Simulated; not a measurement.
# C6H7Br: results and run times by method

C6H7Br (SMILES CC1=CC(Br)=CC1) has 14 atoms, and is taken here as neutral and with spin multiplicity 1. A run at the CCSD(T)/def2-SVP level (151 basis functions) took 38 s, on 4 threads of an Arm Neoverse V2. Every run below took under a minute.

Neighbour distances: C–Br 1.88 Å, C–C 1.35 to 1.51 Å, C–H 1.09 to 1.11 Å. Single points, computed with an electronic-structure code. Each run used 4 threads of an Arm Neoverse V2.

| Method | Basis | Energy (hartree) | Correlation energy (hartree) | Wall time | Notes |
| --- | --- | --- | --- | --- | --- |
| MP2 | def2-TZVPP (332 functions) | −2804.99836 | −1.25135 | 9.6 s | 15 frozen orbitals |
| CCSD(T) | def2-SVP (151 functions) | −2804.30442 | −1.12468 | 38 s | 15 frozen orbitals |

No cost ratio is given, since the runs differ in settings.

Another geometry was used too. Neighbour distances: C–Br 1.89 Å, C–C 1.34 to 1.50 Å, C–H 1.07 to 1.09 Å. Single point, computed with an electronic-structure code. Settings: def2-SVP (151 functions); no search from other starts. r²SCAN-D4 took 2.0 s on 4 threads of an Arm Neoverse V2. Result: energy −2806.34771 hartree.

The CCSD(T)/def2-SVP run was launched with `dft run input.yaml --threads 4 --pin off --max-ram 7830MiB --events-out events.jsonl --progress --plain --runs-dir runs`.

Each time is the wall time of a single run on a host shared with other jobs, which makes it rough. The times of the program are those of a development build of December 2026. Unless noted, its times include a search for a lower state from other starts. The results hold for the settings shown, and need not be converged.
